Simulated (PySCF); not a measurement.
# BGeSiH7O3 at 2 levels of theory: results, times and hardware

BGeSiH7O3 (SMILES O[B](O)[GeH2][O][SiH3]) has 13 atoms, and is taken here as neutral and with spin multiplicity 1. An NMR calculation at the PBE0/pcSseg-1 level (168 basis functions) took 17 s in PySCF, on 1 thread of an Arm Neoverse V2. Every run below took under five minutes.

Neighbour distances include: Ge–O 1.80 Å, B–Ge 2.08 Å, Si–O 1.65 Å, B–O 1.36 Å. NMR calculations, run with PySCF 2.14.0 (with in-house routines). Settings: density fitting. Each one ran with 1 thread of an Arm Neoverse V2.
- PBE (pcSseg-2, 348 functions): 63 s; mean H shielding 26.37 ppm, HOMO–LUMO gap 5.04 eV
- PBE0 (pcSseg-1, 168 functions; also field gradients): 17 s; mean H shielding 26.63 ppm, HOMO–LUMO gap 7.49 eV

No cost ratio is given, since the runs differ in settings.

Times are wall-clock times, each measured once on a shared host, where other jobs can slow it. Results belong to these settings; their convergence is not shown here.
